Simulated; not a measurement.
# The cost of calculations on C3H5ClOSi

C3H5ClOSi (SMILES OC1=C([SiH2]Cl)C1) has 11 atoms, and is taken here as neutral and with spin multiplicity 1. A run at the CCSD(T)/def2-TZVPP level (278 basis functions) needed 60 s, on 4 threads of an Intel Xeon 6975P-C (Granite Rapids). Every run below took under five minutes.

Neighbour distances include: Si–Cl 2.06 Å, Si–C 1.81 Å, C–O 1.32 Å, C–C 1.30 to 1.55 Å. Single points, run with an electronic-structure code. Each one ran with 4 threads of an Intel Xeon 6975P-C (Granite Rapids).

| Method | Basis | Energy (hartree) | Correlation energy (hartree) | HOMO–LUMO gap (eV) | Dipole (D) | Wall time | Notes |
| --- | --- | --- | --- | --- | --- | --- | --- |
| LDA | def2-TZVPP (278 functions) | −938.04715 | – | 4.33 | – | 0.95 s |  |
| revPBE-D4 | def2-TZVPP (278 functions) | −942.13994 | – | 4.48 | – | 1.4 s |  |
| B97M-V | def2-TZVPP (278 functions) | −942.10156 | – | 4.97 | – | 4.4 s |  |
| r²SCAN-D4 | def2-TZVPP (278 functions) | −942.15094 | – | 4.88 | 3.44 | 2.8 s | also forces |
| HSE06-D4 | def2-TZVPP (278 functions) | −941.80136 | – | 5.72 | – | 2.4 s |  |
| PBE0-D4 | def2-TZVPP (278 functions) | −941.82618 | – | 6.49 | – | 2.2 s |  |
| ωB97X-V | def2-TZVPP (278 functions) | −942.13786 | – | 10.90 | – | 4.7 s |  |
| B2PLYP | def2-TZVPP (278 functions) | −941.90573 | – | – | – | 3.9 s | 14 frozen orbitals |
| MP2 | def2-QZVPP (518 functions) | −941.00435 | −1.09771 | – | – | 16 s | 14 frozen orbitals |
| RPA@PBE | def2-TZVPP (278 functions) | −941.45840 | −1.65076 | – | – | 3.5 s | 14 frozen orbitals |
| CCSD(T) | def2-TZVPP (278 functions) | −940.98639 | −1.10994 | – | – | 60 s | 14 frozen orbitals |

On like hardware and at like settings, B2PLYP/def2-TZVPP took about 2.9 times as long as revPBE-D4/def2-TZVPP, RPA@PBE/def2-TZVPP about 2.6 times and CCSD(T)/def2-TZVPP about 44 times. No ratio to revPBE-D4/def2-TZVPP is drawn for r²SCAN-D4/def2-TZVPP or MP2/def2-QZVPP, since the runs differ in settings.

The CCSD(T)/def2-TZVPP run was launched with `dft run in.yaml --threads 4 --pin off --events-out ev --progress --plain --max-ram 10444MiB`.

Each time is the wall time of a single run on a host shared with other jobs, which makes it rough. The program was a development build of December 2026, and later builds may differ in speed. Unless noted, its times include a search for a lower state from other starts. The results hold for the settings shown, and need not be converged.
